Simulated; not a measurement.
# The cost of calculations on C2H7S

C2H7S has 10 atoms, and is taken here as neutral and with spin multiplicity 2. A run at the CCSD(T)/def2-TZVPP level (202 basis functions) finished in 2.1 min, on 4 threads of an Arm Neoverse V1. Every run below took under five minutes.

Neighbour distances: C–C 1.52 Å, S–H 1.35 Å, C–H 1.09 Å. No bond of normal length joins C2H6 and HS, which come within 2.73 Å. Single points, run with an electronic-structure code. Settings: unrestricted. Hardware for each run: 4 threads of an Arm Neoverse V1.

| Method | Basis | Energy (hartree) | Correlation energy (hartree) | Wall time | Notes |
| --- | --- | --- | --- | --- | --- |
| BLYP-D4 | def2-TZVPP (202 functions) | −478.56417 | – | 8.0 s |  |
| PBE-D4 | def2-TZVPP (202 functions) | −478.31643 | – | 8.0 s |  |
| B97M-V | def2-TZVPP (202 functions) | −478.50757 | – | 28 s |  |
| r²SCAN-D4 | def2-TZVPP (202 functions) | −478.52772 | – | 17 s |  |
| HF | STO-3G (26 functions) | −472.01520 | – | 0.20 s |  |
| B3LYP-D4 | def2-TZVPP (202 functions) | −478.64779 | – | 9.5 s |  |
| PBE0-D4 | def2-TZVPP (202 functions) | −478.36939 | – | 10 s |  |
| ωB97M-V | def2-TZVPP (202 functions) | −478.52289 | – | 27 s |  |
| PBE-QIDH | def2-TZVPP (202 functions) | −478.27036 | – | 11 s | 7 frozen orbitals |
| MP2 | def2-QZVPP (394 functions) | −477.93505 | −0.56062 | 42 s | 7 frozen orbitals |
| RPA@PBE | def2-TZVPP (202 functions) | −478.26859 | −0.94048 | 13 s | 7 frozen orbitals |
| CCSD(T) | def2-TZVPP (202 functions) | −477.95861 | −0.59972 | 2.1 min | 7 frozen orbitals |

No ratio to PBE-D4/def2-TZVPP is drawn for the higher levels, because of different settings or searches for a lower state.

The CCSD(T)/def2-TZVPP run was launched with `dft run in.yaml --threads 4 --pin off --events-out ev --progress --plain --max-ram 9574MiB`.

Times are wall-clock times, each measured once on a shared host, where other jobs can slow it. The times of the program are those of a development build of December 2026. Unless noted, its times include a search for a lower state from other starts. The results hold for the settings shown, and need not be converged.
